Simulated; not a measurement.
# C3H8Se: results and run times by method

C3H8Se (SMILES CC(C)[SeH]) has 12 atoms, and is taken here as neutral and with spin multiplicity 1. A run at the CCSD(T)/def2-SVP level (114 basis functions) needed 40 s, on 2 threads of an AMD EPYC (Zen 3).

Neighbour distances: C–Se 1.99 Å, C–C 1.52 Å, Se–H 1.47 Å, C–H 1.10 Å. Single points, computed with an electronic-structure code. Hardware for each run: 2 threads of an AMD EPYC (Zen 3).
- PBE0 (def2-TZVPD, 240 functions; also forces): 28 s; energy −2520.29767 hartree, HOMO–LUMO gap 6.27 eV, dipole 1.71 D
- MP2 (def2-TZVPP, 253 functions; 12 frozen orbitals): 23 s; energy −2518.96121 hartree, correlation energy −0.81406 hartree
- CCSD(T) (def2-SVP, 114 functions; 12 frozen orbitals): 40 s; energy −2518.46931 hartree, correlation energy −0.74843 hartree

No ratio to PBE0/def2-TZVPD is drawn for MP2/def2-TZVPP or CCSD(T)/def2-SVP, since the runs differ in settings.

Another geometry was used too. Neighbour distances: C–Se 2.01 Å, C–C 1.52 Å, Se–H 1.45 Å, C–H 1.09 Å. Single point, computed with an electronic-structure code. Settings: def2-SVP (114 functions); no search from other starts. r²SCAN-D4 took 5.4 s on 2 threads of an AMD EPYC (Zen 3). Result: energy −2520.22385 hartree.

The CCSD(T)/def2-SVP run was launched with `dft run input.yaml --threads 2 --pin off --max-ram 4350MiB --events-out events.jsonl --progress --plain --runs-dir runs`.

Each time is the wall time of a single run on a host shared with other jobs, which makes it rough. The times of the program are those of a development build of December 2026. Unless noted, its times include a search for a lower state from other starts. Results belong to these settings; their convergence is not shown here.
